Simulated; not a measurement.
# YS at 3 levels of theory: results, times and hardware

The system is a crystal of composition YS. A run at the r²SCAN level (4 atoms, 10×10×6 k mesh) needed 8.8 s, on 2 threads of an Arm Neoverse V2. Every run below took under ten seconds.

Cell: 4 atoms, space group P6_3/mmc, edges of 3.831, 3.831 and 6.724 Å, angles of 90°, 90° and 120°, 21.36 Å³ per atom. Single points with forces, stress and populations, computed with an electronic-structure code. Settings: a 10×10×6 k mesh; no spin polarisation. Each run used 2 threads of an Arm Neoverse V2.

| Method | Basis | Gap (eV) | Pressure (GPa) | Wall time | Notes |
| --- | --- | --- | --- | --- | --- |
| LDA | PAW, 420 eV | none | −5.9 | 3.0 s |  |
| PBEsol | PAW, 420 eV | none | −3.6 | 3.1 s |  |
| r²SCAN | PAW, 500 eV | none | 0.0 | 8.8 s | also fields on a grid |

No ratio to LDA is drawn for r²SCAN, since the runs differ in settings.

The r²SCAN run was launched with `dft run input.yaml --threads 2 --pin off --max-ram 2662MiB --backend cpu --events-out ev --progress --plain --runs-dir out`.

Each time is the wall time of a single run on a host shared with other jobs, which makes it rough. The program was a development build of December 2026, and later builds may differ in speed. The results hold for the settings shown, and need not be converged.
